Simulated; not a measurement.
# What PBE and RPA@PBE cost for Pt2Au2

Pt2Au2 has 4 atoms, and is taken here as neutral and with spin multiplicity 5, which need not be its ground state. A run at the RPA@PBE/def2-TZVP level (160 basis functions) finished in 9.5 s, on 4 threads of an Arm Neoverse V2, building on an earlier run.

Neighbour distances: Pt–Au 2.49 to 2.76 Å, Pt–Pt 2.38 Å. Single points, computed with an electronic-structure code. Settings: def2-TZVP (160 functions); unrestricted; no search from other starts; core potential; started from an earlier run. Each run used 4 threads of an Arm Neoverse V2.

| Method | Energy (hartree) | Correlation energy (hartree) | Wall time | Notes |
| --- | --- | --- | --- | --- |
| PBE-D4 | −510.36310 | – | 5.5 s |  |
| revPBE-D4 | −510.53756 | – | 5.0 s |  |
| r²SCAN-D4 | −510.39369 | – | 13 s |  |
| HSE06-D4 | −510.12251 | – | 7.5 s |  |
| PBE0-D4 | −510.12203 | – | 10 s |  |
| r²SCANh-D4 | −510.27907 | – | 19 s |  |
| PBE-QIDH | −509.34395 | – | 36 s | no frozen orbitals |
| MP2 | −508.10369 | −1.69843 | 13 s | no frozen orbitals |
| RPA@PBE | −508.51856 | −2.28919 | 9.5 s | no frozen orbitals |

No ratio to PBE-D4 is drawn for the higher levels, because of a start from an earlier run.

The RPA@PBE run was launched with `dft run in.yaml --threads 4 --pin off --events-out ev --progress --plain --max-ram 3916MiB`.

Times are wall-clock times, each measured once on a shared host, where other jobs can slow it. The times of the program are those of a development build of December 2026. Results belong to these settings; their convergence is not shown here.
